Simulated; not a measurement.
# WNH2O2Cl: results and run times by method

WNH2O2Cl (SMILES [NH2][W](=[O])(=[O])[Cl]) has 7 atoms, and is taken here as neutral and with spin multiplicity 1. A run at the CCSD(T)/def2-TZVPP level (219 basis functions) took 49 s, on 4 threads of an Intel Xeon 6975P-C (Granite Rapids). Every run below took under a minute.

Neighbour distances: W–Cl 2.28 Å, W–O 1.70 Å, W–N 1.93 Å, N–H 1.01 Å. Single points, run with an electronic-structure code. Settings: core potential. Hardware for each run: 4 threads of an Intel Xeon 6975P-C (Granite Rapids).

| Method | Basis | Energy (hartree) | Correlation energy (hartree) | HOMO–LUMO gap (eV) | Dipole (D) | Wall time | Notes |
| --- | --- | --- | --- | --- | --- | --- | --- |
| LDA | def2-TZVPP (219 functions) | −730.94239 | – | 4.75 | – | 0.75 s |  |
| BLYP-D4 | def2-TZVPP (219 functions) | −734.01414 | – | 4.76 | – | 1.2 s |  |
| B97M-V | def2-TZVPP (219 functions) | −733.85543 | – | 5.32 | – | 3.4 s |  |
| r²SCAN-D4 | def2-TZVPP (219 functions) | −733.94669 | – | 5.20 | 4.07 | 2.4 s | also forces |
| HF | def2-mTZVPP (145 functions) | −731.42490 | – | – | – | 2.1 s |  |
| CAM-B3LYP-D4 | def2-TZVPP (219 functions) | −733.91732 | – | 9.38 | – | 1.9 s |  |
| HSE06-D4 | def2-TZVPP (219 functions) | −733.62528 | – | 6.17 | – | 2.1 s |  |
| PBE0-D4 | def2-TZVPP (219 functions) | −733.64261 | – | 6.95 | – | 1.5 s |  |
| B2PLYP | def2-TZVPP (219 functions) | −733.65725 | – | – | – | 3.1 s | 8 frozen orbitals |
| MP2 | def2-QZVPP (382 functions) | −733.05535 | −1.53257 | – | – | 11 s | 8 frozen orbitals |
| RPA@PBE | def2-TZVPP (219 functions) | −733.42535 | −2.01243 | – | – | 3.9 s | 8 frozen orbitals |
| CCSD(T) | def2-TZVPP (219 functions) | −732.92504 | −1.42547 | – | – | 49 s | 8 frozen orbitals |

On like hardware and at like settings, B2PLYP/def2-TZVPP took about 2.5 times as long as BLYP-D4/def2-TZVPP, RPA@PBE/def2-TZVPP about 3.1 times and CCSD(T)/def2-TZVPP about 39 times. No ratio to BLYP-D4/def2-TZVPP is drawn for r²SCAN-D4/def2-TZVPP or MP2/def2-QZVPP, since the runs differ in settings.

The CCSD(T)/def2-TZVPP run was launched with `dft run in.yaml --threads 4 --pin off --events-out ev --progress --plain --max-ram 10444MiB`.

Times are wall-clock times, each measured once on a host shared with other jobs, which makes it rough. The program was a development build of December 2026, and later builds may differ in speed. Unless noted, its times include a search for a lower state from other starts. Results belong to these settings; their convergence is not shown here.
